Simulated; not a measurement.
Si23O48: results and run times by method

The system is a supercell of composition Si23O48 with a charge of −2 per cell. A run at the HSE06 level (71 atoms, 1×1×1 k mesh) finished in 31 s, on one NVIDIA H100 GPU and 4 threads of an AMD EPYC 7R13 (Zen 3), building on an earlier run. Every run below took under a minute.

Cell: 71 atoms, edges of 10.042, 10.042 and 11.019 Å, angles of 90°, 90° and 120°, 13.55 Å³ per atom. Single points with forces, computed with an electronic-structure code. Settings: spin-polarised; total moment held. Each one ran with one NVIDIA H100 GPU and 4 threads of an AMD EPYC 7R13 (Zen 3).

Method  Basis                         k mesh         Gap (eV)  Largest force (eV/Å)  Net moment (μB)  Wall time  Notes
PBE     PAW (an earlier set), 420 eV  2×2×2 shifted  0.38      0.018                 2.00             14 s       started from an earlier run; also populations, field gradients and analysis of states
r²SCAN  PAW (an earlier set), 500 eV  1×1×1          0.61      0.517                 2.00             4.2 s
HSE06   PAW (an earlier set), 420 eV  1×1×1          1.40      0.838                 2.00             31 s       started from an earlier run; also populations, field gradients and analysis of states

No ratio to PBE is drawn for r²SCAN or HSE06, since the runs differ in settings.

Each time is the wall time of a single run on a shared host, where other jobs can slow it. Other jobs may have used the GPU too. The program was a development build of December 2026, and later builds may differ in speed. With spin, its times can include a search for a lower state. Gaps lie between the cell's highest filled and lowest empty level on the k mesh. The 1×1×1 mesh is coarse, and a denser one would cost more. The results hold for the settings shown, and need not be converged.
